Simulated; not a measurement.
# HfB12 at 6 levels of theory: results, times and hardware

HfB12 has 13 atoms, and is taken here as neutral and with spin multiplicity 1. A run at the MP2/def2-SVP level (200 basis functions) needed 5.0 s, on 4 threads of an Arm Neoverse V2, building on an earlier run. Every run below took under five minutes.

Neighbour distances: Hf–B 2.33 to 2.73 Å, B–B 1.55 to 1.85 Å. Single points, computed with an electronic-structure code. Settings: no search from other starts; core potential; started from an earlier run. Hardware for each run: 4 threads of an Arm Neoverse V2.
- PBE-D4 (def2-TZVP, 412 functions): 8.5 s; energy −345.72724 hartree, HOMO–LUMO gap 0.57 eV
- r²SCAN-D4 (def2-TZVP, 412 functions): 19 s; energy −345.97644 hartree, HOMO–LUMO gap 0.68 eV
- HF (def2-TZVP, 412 functions; also forces): 85 s; energy −343.38356 hartree, HOMO–LUMO gap 5.74 eV, dipole 4.92 D
- CAM-B3LYP-D4 (def2-TZVP, 412 functions): 27 s; energy −345.78085 hartree, HOMO–LUMO gap 3.65 eV
- PBE0-D4 (def2-TZVP, 412 functions): 27 s; energy −345.72566 hartree, HOMO–LUMO gap 1.83 eV
- MP2 (def2-SVP, 200 functions; 12 frozen orbitals): 5.0 s; energy −344.43849 hartree, correlation energy −1.37454 hartree

No ratio to PBE-D4/def2-TZVP is drawn for the higher levels, because of different settings or a start from an earlier run.

The MP2/def2-SVP run was launched with `dft run in.yaml --threads 4 --pin off --events-out ev --progress --plain --max-ram 6963MiB`.

Times are wall-clock times, each measured once on a host shared with other jobs, which makes it rough. The times of the program are those of a development build of December 2026. Results belong to these settings; their convergence is not shown here.
